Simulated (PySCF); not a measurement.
# C5H7FO at 3 levels of theory: results, times and hardware

C5H7FO (SMILES FC1C=COCC1) has 14 atoms, and is taken here as neutral and with spin multiplicity 1. An NMR calculation at the PBE0/pcSseg-1 level (154 basis functions) finished in 16 s in PySCF, on 1 thread of an Arm Neoverse V1.

Neighbour distances: C–F 1.40 Å, C–O 1.35 to 1.42 Å, C–C 1.33 to 1.53 Å, C–H 1.08 to 1.10 Å. NMR calculations, run with PySCF 2.14.0 (with in-house routines). Settings: density fitting. Hardware for each run: 1 thread of an Arm Neoverse V1.

| Method | Basis | Mean C shielding (ppm) | Mean H shielding (ppm) | HOMO–LUMO gap (eV) | Wall time | Notes |
| --- | --- | --- | --- | --- | --- | --- |
| OLYP | pcSseg-1 (154 functions) | 97.1 | 27.54 | 5.06 | 28 s |  |
| B97-2 | pcJ-1 (259 functions) | 98.6 | 27.73 | 6.96 | 29 s |  |
| PBE0 | pcSseg-1 (154 functions) | 98.8 | 27.53 | 7.28 | 16 s | also field gradients |

No ratio to OLYP/pcSseg-1 is drawn for B97-2/pcJ-1 or PBE0/pcSseg-1, since the runs differ in settings.

Each time is the wall time of a single run on a host shared with other jobs, which makes it rough. Results belong to these settings; their convergence is not shown here.
